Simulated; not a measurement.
# What PBE and CCSD(T) cost for Li14

Li14 has 14 atoms, and is taken here with a charge of +1 and with spin multiplicity 2. A run at the CCSD(T)/def2-SVP level (126 basis functions) finished in 3.5 min, on 4 threads of an Arm Neoverse V1, building on an earlier run.

Neighbour distances: Li–Li 2.70 to 3.18 Å. Single points, run with an electronic-structure code. Settings: unrestricted; no search from other starts; started from an earlier run. Each one ran with 4 threads of an Arm Neoverse V1.
- PBE (def2-TZVP, 196 functions): 20 s; energy −104.84765 hartree
- r²SCAN (def2-TZVP, 196 functions): 80 s; energy −105.07802 hartree
- PBE0 (def2-TZVP, 196 functions): 24 s; energy −104.90103 hartree
- CCSD(T) (def2-SVP, 126 functions; no frozen orbitals): 3.5 min; energy −104.32739 hartree, correlation energy −0.27244 hartree

No ratio to PBE/def2-TZVP is drawn for r²SCAN/def2-TZVP, PBE0/def2-TZVP or CCSD(T)/def2-SVP, because of different settings or a start from an earlier run. ⟨S²⟩ of the unrestricted determinant reaches 3.07, against 0.75 for a pure spin state. The T1 diagnostic reaches 0.088, so coupled cluster is less dependable here than usual.

The CCSD(T)/def2-SVP run was launched with `dft run in.yaml --threads 4 --pin off --events-out ev --progress --plain --max-ram 3916MiB`.

Each time is the wall time of a single run on a host shared with other jobs, which makes it rough. The program was a development build of December 2026, and later builds may differ in speed. The results hold for the settings shown, and need not be converged.
